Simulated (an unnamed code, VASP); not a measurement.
Timings for Na5CoSO2: PBE and r²SCAN

The system is a crystal of composition Na5CoSO2. A run at the r²SCAN level (9 atoms, 5×5×3 k mesh) finished in 35 min in VASP, with 1 MPI rank on an Intel Xeon (Emerald Rapids).

Starting cell: 9 atoms, space group P4/mmm, edges of 4.598, 4.598 and 8.056 Å, angles of 90°, 18.92 Å³ per atom. Relaxation of cell and atoms, computed with the unnamed code. Further output: populations and fields on a grid. Settings: plane waves to 420 eV with PAW; a 6×6×4 k mesh; spin-polarised; PBE. Result: relaxed volume 19.11 Å³/atom, gap 0.77 eV, net moment 2.00 μB.

Another cell: 9 atoms, space group P4/mmm, edges of 4.552, 4.552 and 7.975 Å, angles of 90°, 18.36 Å³ per atom. Single point with forces, stress, populations and fields on a grid, computed with VASP 6.6.1. Settings: plane waves to 660 eV with PAW (Co, Na_pv, O, S); a 5×5×3 k mesh; spin-polarised; symmetry off. r²SCAN took 35 min with 1 MPI rank on an Intel Xeon (Emerald Rapids). Result: gap 1.09 eV, pressure −0.1 GPa, largest force 0.110 eV/Å, net moment 2.00 μB.

The time of r²SCAN includes a first step with PBE, which took 11 min.

Each step of the r²SCAN run was launched with:
    mpirun -np 1 vasp_std > vasp.out

Each time is the wall time of a single run on a host shared with other jobs, which makes it rough. Gaps are read on the k mesh, which can miss the band edges. The results hold for the settings shown, and need not be converged.
